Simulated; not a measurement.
The cost of calculations on CHAlO

CHAlO has 4 atoms, and is taken here as neutral and with spin multiplicity 1. A run at the CCSD(T)/def2-QZVPP level (214 basis functions) took 44 s, on 1 thread of an Arm Neoverse V2. Every run below took under a minute.

Neighbour distances: Al–O 1.65 Å, Al–C 1.94 Å, O–H 0.95 Å. Single points, computed with an electronic-structure code. Hardware for each run: 1 thread of an Arm Neoverse V2.

Method   Basis                       Energy (hartree)  Correlation energy (hartree)  Wall time  Notes
BLYP     cc-pVDZ (51 functions)      −356.17814        –                             7.5 s      unrestricted
PBE      cc-pVDZ (51 functions)      −355.92661        –                             7.5 s      unrestricted
r²SCAN   cc-pVDZ (51 functions)      −356.11032        –                             9.0 s      unrestricted
HF       cc-pVDZ (51 functions)      −355.08834        –                             2.3 s      unrestricted
B3LYP    cc-pVDZ (51 functions)      −356.21344        –                             5.5 s      unrestricted
PBE0     cc-pVDZ (51 functions)      −355.94765        –                             5.5 s      unrestricted
ωB97M-V  cc-pVDZ (51 functions)      −356.13493        –                             19 s       unrestricted
B2PLYP   cc-pVDZ (51 functions)      −355.96900        –                             6.0 s      7 frozen orbitals; unrestricted
RPA@PBE  cc-pVDZ (51 functions)      −355.60975        −0.55055                      10 s       7 frozen orbitals; unrestricted
CCSD(T)  cc-pVDZ (51 functions)      −355.42917        −0.38817                      1.6 s      7 frozen orbitals
CCSD(T)  def2-QZVPP (214 functions)  −355.61834        −0.50784                      44 s       7 frozen orbitals

No ratio to PBE/cc-pVDZ is drawn for the higher levels, because of different settings or searches for a lower state. ⟨S²⟩ of the unrestricted determinant reaches 1.03, against 0.00 for a pure spin state.

The CCSD(T)/def2-QZVPP run was launched with:
    dft run in.yaml --threads 1 --pin off --events-out ev --progress --plain --max-ram 2393MiB

Each time is the wall time of a single run on a host shared with other jobs, which makes it rough. The times of the program are those of a development build of December 2026. Unless noted, its times include a search for a lower state from other starts. The results hold for the settings shown, and need not be converged.
